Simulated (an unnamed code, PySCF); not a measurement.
# How long does PBE0 take for C3H8BNS?

C3H8BNS (SMILES C[S+](C)[BH2-]C#N) has 14 atoms, and is taken here as neutral and with spin multiplicity 1. An NMR calculation at the PBE0/pcSseg-1 level (149 basis functions) finished in 14 s in PySCF, on 1 thread of an Arm Neoverse V2.

Neighbour distances include: C–S 1.82 Å, B–S 1.99 Å, C–N 1.15 Å, B–C 1.54 Å. NMR calculations, run with PySCF 2.14.0 (with in-house routines). Settings: density fitting. Each one ran with 1 thread of an Arm Neoverse V2.

| Method | Basis | Mean C shielding (ppm) | Mean H shielding (ppm) | HOMO–LUMO gap (eV) | Wall time | Notes |
| --- | --- | --- | --- | --- | --- | --- |
| KT2 | pcSseg-1 (149 functions) | 125.3 | 29.35 | 5.57 | 19 s | also field gradients |
| LC-ωPBE | 6-311G** (164 functions) | 130.6 | 29.92 | 13.09 | 25 s |  |
| PBE0 | pcSseg-1 (149 functions) | 122.4 | 29.46 | 7.97 | 14 s | also field gradients |

No ratio to KT2/pcSseg-1 is drawn for LC-ωPBE/6-311G** or PBE0/pcSseg-1, since the runs differ in settings.

Neighbour distances include: C–S 1.82 Å, B–S 1.99 Å, C–N 1.15 Å, B–C 1.54 Å. Single point, run with the unnamed code. Settings: def2-SVP (128 functions); no search from other starts. r²SCAN-D4 result: energy −596.49536 hartree.

The r²SCAN-D4/def2-SVP run was launched with `dft run input.yaml --threads 2 --pin off --max-ram 4350MiB --events-out events.jsonl --progress --plain --runs-dir runs`.

Each time is the wall time of a single run on a host shared with other jobs, which makes it rough. The unnamed code was a development build of December 2026. Results belong to these settings; their convergence is not shown here.
